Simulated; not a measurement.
C2H6O2SSi: results and run times by method

C2H6O2SSi has 12 atoms, and is taken here as neutral and with spin multiplicity 1. A run at the CCSD(T)/def2-TZVPP level (292 basis functions) took 4.0 s, on one NVIDIA H100 GPU and 2 threads of an AMD EPYC 7R13 (Zen 3). Every run below took under ten seconds.

Neighbour distances include: Si–S 2.13 Å, Si–O 1.63 to 1.66 Å, Si–C 1.86 to 2.26 Å, C–O 1.45 Å. Single points, run with an electronic-structure code. Hardware for each run: one NVIDIA H100 GPU and 2 threads of an AMD EPYC 7R13 (Zen 3).

Method     Basis                       Energy (hartree)  Correlation energy (hartree)  HOMO–LUMO gap (eV)  Dipole (D)  Wall time  Notes
PBE-D4     def2-TZVPP (292 functions)  −917.61715        –                             5.77                0.79        2.3 s      also forces
r²SCAN-D4  def2-TZVPP (292 functions)  −918.02488        –                             6.47                0.82        3.4 s      also forces
PBE0-D4    def2-TZVPP (292 functions)  −917.68811        –                             7.94                –           4.0 s
ωB97M-V    def2-TZVPP (292 functions)  −918.07455        –                             11.83               0.83        3.2 s      also forces
ωB97X-V    def2-TZVPP (292 functions)  −918.01642        –                             12.35               –           2.6 s
B2PLYP     def2-TZVPP (292 functions)  −917.77797        –                             –                   –           2.6 s      14 frozen orbitals
MP2        def2-QZVPP (548 functions)  −916.87677        −1.18779                      –                   –           4.7 s      14 frozen orbitals
CCSD(T)    def2-TZVPP (292 functions)  −916.84918        −1.19152                      –                   –           4.0 s      14 frozen orbitals

No ratio to PBE-D4/def2-TZVPP is drawn for the higher levels, because of different settings or a GPU on a shared host.

The CCSD(T)/def2-TZVPP run was launched with:
    dft run in.yaml --threads 2 --pin off --events-out ev --progress --plain --max-ram 22528MiB --backend cuda --devices 0, --max-vram 18GiB

Each time is the wall time of a single run on a host shared with other jobs, which makes it rough. Other jobs may have used the GPU too. The times of the program are those of a development build of December 2026. Unless noted, its times include a search for a lower state from other starts. The results hold for the settings shown, and need not be converged.
